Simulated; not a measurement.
What r²SCAN and CCSD(T) cost for CH3BClLi

CH3BClLi has 7 atoms, and is taken here as neutral and with spin multiplicity 1. A run at the CCSD(T)/def2-TZVPP level (165 basis functions) finished in 33 s, on 2 threads of an Arm Neoverse V1. Every run below took under a minute.

Neighbour distances include: B–Cl 1.92 Å, Li–Cl 2.25 Å, B–C 1.46 Å, Li–C 2.06 Å. Single points, computed with an electronic-structure code. Each one ran with 2 threads of an Arm Neoverse V1.

Method   Basis                       Energy (hartree)  Correlation energy (hartree)  HOMO–LUMO gap (eV)  Dipole (D)  Wall time  Notes
PBE0     def2-TZVPD (164 functions)  −532.31791        –                             5.16                4.75        3.6 s      also forces
CCSD(T)  def2-TZVPP (165 functions)  −531.91208        −0.57804                      –                   –           33 s       7 frozen orbitals

No ratio is drawn from the two times, since the runs differ in settings.

Another geometry was used too. Neighbour distances include: B–Cl 1.83 Å, Li–Cl 2.21 Å, B–C 1.45 Å, Li–C 2.10 Å. Single point, computed with an electronic-structure code. Settings: def2-SVP (70 functions); no search from other starts. r²SCAN-D4 took 1.4 s on 2 threads of an Arm Neoverse V1. Result: energy −532.26173 hartree.

The CCSD(T)/def2-TZVPP run was launched with:
    dft run input.yaml --threads 2 --pin off --max-ram 4350MiB --events-out events.jsonl --progress --plain --runs-dir runs

Times are wall-clock times, each measured once on a shared host, where other jobs can slow it. The program was a development build of December 2026, and later builds may differ in speed. Unless noted, its times include a search for a lower state from other starts. The results hold for the settings shown, and need not be converged.
